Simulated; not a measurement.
# What MP2 and CCSD(T) cost for C2H5AlBrCl

C2H5AlBrCl (SMILES [CH3][Al]([Br])[CH2]Cl) has 10 atoms, and is taken here as neutral and with spin multiplicity 1. A run at the CCSD(T)/def2-SVP level (121 basis functions) finished in 27 s, on 2 threads of an Intel Xeon at 2.5 GHz (Skylake/Cascade Lake). Every run below took under a minute.

Neighbour distances: Al–Br 2.27 Å, C–Cl 1.80 Å, Al–C 1.94 to 1.97 Å, C–H 1.10 Å. Single points, computed with an electronic-structure code. Each run used 2 threads of an Intel Xeon at 2.5 GHz (Skylake/Cascade Lake).

| Method | Basis | Energy (hartree) | Correlation energy (hartree) | Wall time | Notes |
| --- | --- | --- | --- | --- | --- |
| MP2 | def2-TZVPP (264 functions) | −3353.50501 | −0.88722 | 18 s | 21 frozen orbitals |
| CCSD(T) | def2-SVP (121 functions) | −3352.74362 | −0.77304 | 27 s | 21 frozen orbitals |

No cost ratio is given, since the runs differ in settings.

The CCSD(T)/def2-SVP run was launched with `dft run input.yaml --threads 2 --pin off --max-ram 5220MiB --events-out events.jsonl --progress --plain --runs-dir runs`.

Times are wall-clock times, each measured once on a shared host, where other jobs can slow it. The program was a development build of December 2026, and later builds may differ in speed. Unless noted, its times include a search for a lower state from other starts. The results hold for the settings shown, and need not be converged.
